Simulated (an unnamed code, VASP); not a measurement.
# How long does r²SCAN take for Os4Ga?

The system is a crystal of composition Os4Ga. A run at the r²SCAN level (5 atoms, 8×8×8 k mesh) took 11 min in VASP, with 1 MPI rank on an Intel Xeon.

Starting cell: 5 atoms, space group I4/mmm, edges of 4.876 Å, angles of 104.4°, 104.4° and 120.1°, 17.37 Å³ per atom. Relaxation of cell and atoms, run with the unnamed code. Settings: plane waves to 420 eV with PAW; a 4×4×4 k mesh; no spin polarisation; PBE. Result: relaxed volume 18.81 Å³/atom, no gap.

Another cell: 5 atoms, space group I4/mmm, edges of 5.153 Å, angles of 100°, 100° and 130.8°, 18.83 Å³ per atom. Single point with forces and stress, run with VASP 6.6.1. Settings: plane waves to 660 eV with PAW (Ga_d, Os); an 8×8×8 k mesh; no spin polarisation. r²SCAN took 11 min with 1 MPI rank on an Intel Xeon. Result: no gap, pressure −4.9 GPa, largest force 0.231 eV/Å.

The time of r²SCAN includes a first step with PBE, which took 2.9 min.

Each step of the r²SCAN run was launched with `mpirun -np 1 vasp_std > vasp.out`.

Each time is the wall time of a single run on a shared host, where other jobs can slow it. Results belong to these settings; their convergence is not shown here.
